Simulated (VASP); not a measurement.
# Timings for LiBH4: PBEsol and r²SCAN

The system is a periodic cell of composition LiBH4. A run at the r²SCAN level (24 atoms, 2×2×2 k mesh) needed 6.4 min in VASP, with 1 MPI rank on an AMD EPYC (Zen 5). Every run below took under ten minutes.

Cell: 24 atoms, space group P1, edges of 5.823, 5.823 and 5.117 Å, angles of 89.9°, 89.8° and 89.9°, 7.23 Å³ per atom. Single point with forces, stress and fields on a grid, computed with VASP 6.6.1. Settings: plane waves to 520 eV with PAW (B, H, Li_sv); a 2×2×2 k mesh; no spin polarisation. PBEsol took 1.8 min with 1 MPI rank on an Intel Xeon Platinum 8259CL (Cascade Lake). Result: gap 3.96 eV, largest force 5.327 eV/Å.

The forces show that the atoms are well away from equilibrium.

Another cell: 24 atoms, space group P1, edges of 5.883, 5.883 and 5.170 Å, angles of 89.9°, 89.8° and 89.9°, 7.46 Å³ per atom. Single point with forces and stress, computed with VASP 6.6.1. Settings: plane waves to 720 eV with PAW (B, H, Li_sv); a 2×2×2 k mesh; no spin polarisation. r²SCAN took 6.4 min with 1 MPI rank on an AMD EPYC (Zen 5). Result: gap 6.14 eV, pressure 0.6 GPa, largest force 4.047 eV/Å.

The forces show that the atoms are well away from equilibrium. The time of r²SCAN includes a first step with PBE, which took 87 s.

Each step of the r²SCAN run was launched with `mpirun -np 1 vasp_std > vasp.out`.

Each time is the wall time of a single run on a shared host, where other jobs can slow it. Gaps are read on the k mesh, which can miss the band edges. The results hold for the settings shown, and need not be converged.
